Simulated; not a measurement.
The cost of calculations on Si18H24

Si18H24 has 42 atoms, and is taken here as neutral and with spin multiplicity 1. A run at the PBE0-D4/def2-TZVP level (810 basis functions) needed 7.0 s, on one NVIDIA H100 GPU and 2 threads of an AMD EPYC 7R13 (Zen 3), building on an earlier run. Every run below took under a minute.

Neighbour distances: Si–Si 2.35 to 2.37 Å, Si–H 1.51 Å. Single points, computed with an electronic-structure code. Settings: def2-TZVP (810 functions); no search from other starts; density fitting; started from an earlier run. Each one ran with one NVIDIA H100 GPU and 2 threads of an AMD EPYC 7R13 (Zen 3).

Method     Energy (hartree)  HOMO–LUMO gap (eV)  Wall time  Notes
PBE-D4     −5223.07318       3.67                11 s       also forces
r²SCAN-D4  −5225.23438       3.99                12 s       also forces
PBE0-D4    −5223.58940       5.27                7.0 s

No ratio to PBE-D4 is drawn for r²SCAN-D4 or PBE0-D4, because of different settings or a start from an earlier run.

The PBE0-D4 run was launched with:
    dft run in.yaml --threads 2 --pin off --events-out ev --progress --plain --max-ram 20480MiB --backend cuda --devices 0, --max-vram 18GiB

Each time is the wall time of a single run on a shared host, where other jobs can slow it. Other jobs may have used the GPU too. The program was a development build of December 2026, and later builds may differ in speed. The results hold for the settings shown, and need not be converged.
